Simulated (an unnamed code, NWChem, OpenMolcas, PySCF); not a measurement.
# SiAsNH6 at 13 levels of theory: results, times and hardware

SiAsNH6 (SMILES N[AsH][SiH3]) has 9 atoms, and is taken here as neutral and with spin multiplicity 1.

Neighbour distances include: Si–As 2.37 Å, As–N 1.86 Å, As–H 1.54 Å, Si–H 1.48 to 1.49 Å. Single points, run with the unnamed code. Settings: def2-SVP (94 functions). Each run used 1 thread of an AMD EPYC 9R45 (Zen 5).

| Method | Energy (hartree) | Correlation energy (hartree) | HOMO–LUMO gap (eV) | Wall time | Notes |
| --- | --- | --- | --- | --- | --- |
| BLYP | −2583.31231 | – | 4.82 | 2.3 s |  |
| PBE | −2582.74129 | – | 4.85 | 2.3 s |  |
| r²SCAN | −2583.24173 | – | 5.43 | 4.5 s |  |
| HF | −2580.65163 | – | 12.87 | 1.2 s |  |
| B3LYP | −2583.37133 | – | 6.59 | 2.9 s |  |
| HSE06 | −2582.83721 | – | 6.28 | 3.3 s |  |
| PBE0 | −2582.84510 | – | 7.05 | 2.9 s |  |
| PBE-QIDH | −2582.39038 | – | – | 4.2 s | 15 frozen orbitals |
| MP2 | −2581.16553 | −0.51391 | – | 1.4 s | 15 frozen orbitals |
| RPA@PBE | −2581.46185 | −0.84951 | – | 5.1 s | 15 frozen orbitals |
| CCSD(T) | −2581.22057 | −0.56894 | – | 9.3 s | 15 frozen orbitals |

At the same numerical settings on the same kind of machine, PBE-QIDH took about 1.8 times as long as PBE, MP2 about 0.62 times and RPA@PBE about 2.2 times. A ratio under one can come from fewer iterations or a quieter host. No ratio to PBE is drawn for r²SCAN or CCSD(T), since the runs differ in settings. MP2 gives 90 % of the correlation energy of CCSD(T).

The geometry is the same as above. Single points, computed with OpenMolcas 26.06. Settings: def2-SVP (94 functions). Each one ran with 1 thread of an Intel Xeon Platinum 8375C (Ice Lake).

| Method | Energy (hartree) | Correlation energy (hartree) | HOMO–LUMO gap (eV) | Dipole (D) | Notes |
| --- | --- | --- | --- | --- | --- |
| PBE | −2582.74129 | – | 4.85 | 1.47 | also forces |
| r²SCAN | −2583.24180 | – | 5.43 | 1.48 | also forces |
| HF | −2580.65163 | – | 12.87 | 1.42 | also forces |
| B3LYP | −2583.37133 | – | 6.59 | 1.39 | also forces |
| B2PLYP | −2582.72656 | – | – | – | 15 frozen orbitals |
| MP2 | −2581.16553 | −0.51391 | – | – | 15 frozen orbitals |
| CCSD(T) | −2581.22057 | −0.56894 | – | – | 15 frozen orbitals |

MP2 gives 90 % of the correlation energy of CCSD(T).

The geometry is the same as above. Single points, run with NWChem 7.3.0. Settings: def2-SVP (94 functions). Each one ran with 1 thread of an Intel Xeon 6975P-C (Granite Rapids).

| Method | Energy (hartree) | Correlation energy (hartree) | HOMO–LUMO gap (eV) | Dipole (D) | Notes |
| --- | --- | --- | --- | --- | --- |
| PBE | −2582.74129 | – | – | – | also forces |
| HF | −2580.65163 | – | 12.87 | 1.42 | also forces |
| PBE0 | −2582.84510 | – | 7.05 | 1.47 | also forces |
| MP2 | −2581.16553 | −0.51391 | – | – | 15 frozen orbitals; also forces |
| CCSD(T) | −2581.22057 | −0.56894 | – | – | 15 frozen orbitals |

MP2 gives 90 % of the correlation energy of CCSD(T).

The geometry is the same as above. Single points, computed with PySCF 2.14.0. Hardware for each run: 1 thread of an Intel Xeon at 2.7 GHz.

| Method | Basis | Energy (hartree) | Correlation energy (hartree) | HOMO–LUMO gap (eV) | Dipole (D) | Notes |
| --- | --- | --- | --- | --- | --- | --- |
| HF | 6-311G** (124 functions) | −2581.04490 | – | 12.37 | 1.39 | also forces |
| ωB97X | 6-311G** (124 functions) | −2583.72425 | – | 11.11 | 1.40 | also forces |
| MP2 | 3-21G (56 functions) | −2568.64680 | −0.22077 | – | – | 15 frozen orbitals; also forces |
| CCSD(T) | 6-311G** (124 functions) | −2581.65175 | −0.60686 | – | – | 15 frozen orbitals |

The CCSD(T)/6-311G** run was launched with `OMP_NUM_THREADS=1 python run.py`.

Each time is the wall time of a single run on a host shared with other jobs, which makes it rough. The times of the unnamed code are those of a development build of December 2026. Unless noted, its times include a search for a lower state from other starts. The results hold for the settings shown, and need not be converged.
